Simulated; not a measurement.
The cost of calculations on C4H9FN2Si

C4H9FN2Si (SMILES C=N[SiH](F)NC1CC1) has 17 atoms, and is taken here as neutral and with spin multiplicity 1. A run at the CCSD(T)/def2-SVP level (161 basis functions) took 45 s, on 4 threads of an Arm Neoverse V2. Every run below took under a minute.

Neighbour distances include: Si–F 1.63 Å, Si–N 1.70 to 1.74 Å, C–N 1.26 to 1.43 Å, C–C 1.50 Å. Single points, run with an electronic-structure code. Each run used 4 threads of an Arm Neoverse V2.

Method   Basis                       Energy (hartree)  Correlation energy (hartree)  Wall time  Notes
MP2      def2-TZVPP (385 functions)  −655.64220        −1.43396                      9.6 s      12 frozen orbitals
CCSD(T)  def2-SVP (161 functions)    −654.91946        −1.25050                      45 s       12 frozen orbitals

No ratio is drawn from the two times, since the runs differ in settings.

Another geometry was used too. Neighbour distances include: Si–F 1.62 Å, Si–N 1.70 to 1.72 Å, C–N 1.24 to 1.42 Å, C–C 1.49 to 1.51 Å. Single point, run with an electronic-structure code. Settings: def2-SVP (161 functions); no search from other starts. r²SCAN-D4 took 1.9 s on 4 threads of an Arm Neoverse V2. Result: energy −656.13370 hartree.

The CCSD(T)/def2-SVP run was launched with:
    dft run input.yaml --threads 4 --pin off --max-ram 7830MiB --events-out events.jsonl --progress --plain --runs-dir runs

Times are wall-clock times, each measured once on a shared host, where other jobs can slow it. The times of the program are those of a development build of December 2026. Unless noted, its times include a search for a lower state from other starts. Results belong to these settings; their convergence is not shown here.
